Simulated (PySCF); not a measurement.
Timings for C4H9FOSi: BLYP and PBE0

C4H9FOSi (SMILES CO[SiH]1CCC1F) has 16 atoms, and is taken here as neutral and with spin multiplicity 1. An NMR calculation at the PBE0/pcSseg-1 level (171 basis functions) finished in 45 s in PySCF, on 1 thread of an Arm Neoverse N1. Every run below took under five minutes.

Neighbour distances include: Si–O 1.61 Å, Si–C 1.90 to 1.94 Å, C–F 1.39 Å, C–O 1.40 Å. NMR calculations with field gradients, run with PySCF 2.14.0 (with in-house routines). Settings: density fitting. Each run used 1 thread of an Arm Neoverse N1.

Method  Basis                        Mean C shielding (ppm)  Mean H shielding (ppm)  HOMO–LUMO gap (eV)  Wall time
BLYP    aug-cc-pVDZ (246 functions)  140.0                   28.29                   5.03                86 s
PBE0    pcSseg-1 (171 functions)     137.0                   28.32                   7.67                45 s

No ratio is drawn from the two times, since the runs differ in settings.

Each time is the wall time of a single run on a shared host, where other jobs can slow it. The results hold for the settings shown, and need not be converged.
